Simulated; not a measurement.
# C2H3CuO2 at 3 levels of theory: results, times and hardware

C2H3CuO2 has 8 atoms, and is taken here with a charge of −1 and with spin multiplicity 2. A run at the PBE0-D4/def2-TZVPD level (229 basis functions) took 16 s, on 4 threads of an Arm Neoverse V2, building on an earlier run. Every run below took under a minute.

Neighbour distances: Cu–O 1.75 Å, Cu–C 1.76 Å, C–O 1.15 to 1.39 Å, C–H 1.12 Å. Single points, computed with an electronic-structure code. Settings: def2-TZVPD (229 functions); unrestricted; no search from other starts; started from an earlier run. Each run used 4 threads of an Arm Neoverse V2.
- PBE-D4: 10 s; energy −1868.63186 hartree
- r²SCAN-D4: 23 s; energy −1868.99155 hartree
- PBE0-D4: 16 s; energy −1868.61077 hartree

No ratio to PBE-D4 is drawn for r²SCAN-D4 or PBE0-D4, because of a start from an earlier run. The highest filled level lies above zero in at least one run, where the extra charge is then held only by the finite basis.

The PBE0-D4 run was launched with `dft run in.yaml --threads 4 --pin off --events-out ev --progress --plain --max-ram 3916MiB`.

Each time is the wall time of a single run on a shared host, where other jobs can slow it. The times of the program are those of a development build of December 2026. The results hold for the settings shown, and need not be converged.
